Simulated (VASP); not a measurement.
# The cost of calculations on Rb3Au3GeAs2

The system is a supercell of composition Rb3Au3GeAs2. A run at the r²SCAN level (9 atoms, 4×4×3 shifted k mesh) took 25 min in VASP, with 1 MPI rank on an AMD EPYC 7R13 (Zen 3).

Cell: 9 atoms, edges of 6.631, 6.676 and 8.058 Å, angles of 67.3°, 92.4° and 59.7°, 30.16 Å³ per atom. Single point with forces, stress and fields on a grid, computed with VASP 6.6.1. Settings: plane waves to 520 eV with PAW (As, Au, Ge_d, Rb_sv); a 3×3×2 k mesh; no spin polarisation. PBEsol took 28 min with 1 MPI rank on an Intel Xeon Platinum 8259CL (Cascade Lake). Result: no gap, pressure 0.4 GPa, largest force 2.075 eV/Å.

The forces show that the atoms are well away from equilibrium.

Cell: 9 atoms, edges of 6.631, 6.676 and 8.058 Å, angles of 67.3°, 92.4° and 59.7°, 30.16 Å³ per atom. Its atoms' positions may differ from those above. Single point with forces and stress, run with VASP 6.6.1. Settings: plane waves to 450 eV with PAW (As, Au, Ge_d, Rb_sv); a 4×4×3 shifted k mesh; no spin polarisation. r²SCAN took 25 min with 1 MPI rank on an AMD EPYC 7R13 (Zen 3). Result: no gap, pressure 7.9 GPa, largest force 8.492 eV/Å.

The forces show that the atoms are well away from equilibrium. The time of r²SCAN includes a first step with PBE, which took 8.1 min.

Each step of the r²SCAN run was launched with `mpirun -np 1 vasp_std > vasp.out`.

Times are wall-clock times, each measured once on a shared host, where other jobs can slow it. The results hold for the settings shown, and need not be converged.
